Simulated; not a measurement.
# The cost of calculations on Si2H5Cl3

Si2H5Cl3 has 10 atoms, and is taken here as neutral and with spin multiplicity 1. A geometry optimisation at the B3LYP-D4/def2-SVP level (115 basis functions) finished in 62 s, on 2 threads of an Arm Neoverse V1. Every run below took under five minutes.

Neighbour distances at the start: Si–Cl 2.07 to 2.08 Å, Si–Si 2.26 Å, Si–H 1.49 Å, H–H 0.70 Å. No bond of normal length joins Si2H3Cl3 and H2, which come within 2.46 Å. Geometry optimisation, computed with an electronic-structure code. Settings: def2-SVP (115 functions). B3LYP-D4 took 62 s on 2 threads of an Arm Neoverse V1. Result: energy −1962.19129 hartree, dipole 1.55 D.

Neighbour distances at the start: Si–Cl 2.08 Å, Si–Si 2.26 Å, Si–H 1.49 to 1.50 Å, H–H 0.71 Å. No bond of normal length joins Si2H3Cl3 and H2, which come within 2.47 Å. Geometry optimisation, run with an electronic-structure code. Settings: 6-31G* (105 functions). PBE-D4 took 25 s on 2 threads of an Arm Neoverse V1. Result: energy −1961.75407 hartree, dipole 2.06 D.

The B3LYP-D4/def2-SVP run was launched with `dft run input.yaml --threads 2 --pin off --max-ram 3072MiB --backend cpu --events-out ev --progress --plain --runs-dir out`.

Times are wall-clock times, each measured once on a host shared with other jobs, which makes it rough. The program was a development build of December 2026, and later builds may differ in speed. Unless noted, its times include a search for a lower state from other starts. Results belong to these settings; their convergence is not shown here.
